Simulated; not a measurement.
# The cost of calculations on MnF2

MnF2 has 3 atoms, and is taken here with a charge of +1 and with spin multiplicity 3, which need not be its ground state. A run at the PBE0-D4/def2-TZVP level (107 basis functions) finished in 36 s, on 4 threads of an Arm Neoverse V1. Every run below took under a minute.

Neighbour distances: Mn–F 1.76 Å. Single points, computed with an electronic-structure code. Settings: def2-TZVP (107 functions); unrestricted; no search from other starts. Hardware for each run: 4 threads of an Arm Neoverse V1.

| Method | Energy (hartree) | Wall time | Notes |
| --- | --- | --- | --- |
| PBE-D4 | −1350.03176 | 5.5 s | started from an earlier run |
| r²SCAN-D4 | −1350.34019 | 12 s | started from an earlier run |
| PBE0-D4 | −1350.01357 | 36 s |  |

No ratio to PBE-D4 is drawn for r²SCAN-D4 or PBE0-D4, because of different settings or a start from an earlier run. ⟨S²⟩ of the unrestricted determinant reaches 2.91, against 2.00 for a pure spin state.

The PBE0-D4 run was launched with `dft run in.yaml --threads 4 --pin off --events-out ev --progress --plain --max-ram 3916MiB`.

Each time is the wall time of a single run on a shared host, where other jobs can slow it. The times of the program are those of a development build of December 2026. The results hold for the settings shown, and need not be converged.
